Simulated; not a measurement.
# How long does MP2 take for Ge23H32?

Ge23H32 has 55 atoms, and is taken here as neutral and with spin multiplicity 1. A run at the MP2/def2-SVP level (896 basis functions) needed 21 s, on one NVIDIA H100 GPU and 11 threads of an AMD EPYC 7R13 (Zen 3), building on an earlier run. Every run below took under a minute.

Neighbour distances: Ge–Ge 2.44 to 2.46 Å, Ge–H 1.55 to 1.56 Å. Single points, run with an electronic-structure code. Settings: no search from other starts. Each run used one NVIDIA H100 GPU and 11 threads of an AMD EPYC 7R13 (Zen 3).

| Method | Basis | Energy (hartree) | Correlation energy (hartree) | HOMO–LUMO gap (eV) | Dipole (D) | Wall time | Notes |
| --- | --- | --- | --- | --- | --- | --- | --- |
| PBE-D4 | def2-TZVP (1296 functions) | −47783.71978 | – | 3.92 | – | 7.5 s | density fitting; started from an earlier run |
| r²SCAN-D4 | def2-SVP (896 functions) | −47784.83035 | – | 4.34 | 0.16 | 6.5 s | density fitting; started from an earlier run; also forces |
| HF | 6-31G (685 functions) | −47744.54044 | – | 10.29 | – | 6.0 s | density fitting |
| B3LYP-D4 | 6-31G (685 functions) | −47783.95372 | – | 5.26 | – | 6.5 s | density fitting |
| PBE0-D4 | def2-TZVP (1296 functions) | −47784.99638 | – | 5.48 | – | 17 s | density fitting; started from an earlier run |
| MP2 | def2-SVP (896 functions) | −47751.78871 | −5.34743 | – | – | 21 s | 207 frozen orbitals; started from an earlier run |

No ratio to PBE-D4/def2-TZVP is drawn for the higher levels, because of different settings or a start from an earlier run.

The MP2/def2-SVP run was launched with `dft run in.yaml --threads 11 --pin off --events-out ev --progress --plain --max-ram 110592MiB --backend cuda --devices 0, --max-vram 75GiB`.

Each time is the wall time of a single run on a host shared with other jobs, which makes it rough. The program was a development build of December 2026, and later builds may differ in speed. Results belong to these settings; their convergence is not shown here.
